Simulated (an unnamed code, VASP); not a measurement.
Timings for TlB3P4: PBEsol and r²SCAN

The system is a crystal of composition TlB3P4. A relaxation of cell and atoms at the r²SCAN+rVV10 level (8 atoms, 4×4×8 k mesh) took 53 s in the unnamed code, on 4 threads of an Arm Neoverse V1.

Starting cell: 8 atoms, space group Cmmm, edges of 5.766, 5.766 and 3.227 Å, angles of 90°, 90° and 104.7°, 12.97 Å³ per atom. Relaxation of cell and atoms, computed with the unnamed code. Settings: plane waves to 500 eV with PAW; a 4×4×8 k mesh; no spin polarisation. r²SCAN+rVV10 took 53 s on 4 threads of an Arm Neoverse V1. Result: relaxed volume 13.25 Å³/atom, no gap.

The cell is the same as at the start above. Single point with forces and stress, computed with VASP 6.6.1. Settings: plane waves to 520 eV with PAW (B, P, Tl_d); a 4×4×6 k mesh; no spin polarisation; PBEsol. Result: no gap, pressure 0.1 GPa.

A busy host probably lengthened the run of PBEsol.

The r²SCAN+rVV10 run was launched with:
    dft run input.yaml --threads 4 --pin off --max-ram 4608MiB --backend cpu --events-out ev --progress --plain --runs-dir out

Each time is the wall time of a single run on a shared host, where other jobs can slow it. The times of the unnamed code are those of a development build of December 2026. The results hold for the settings shown, and need not be converged.
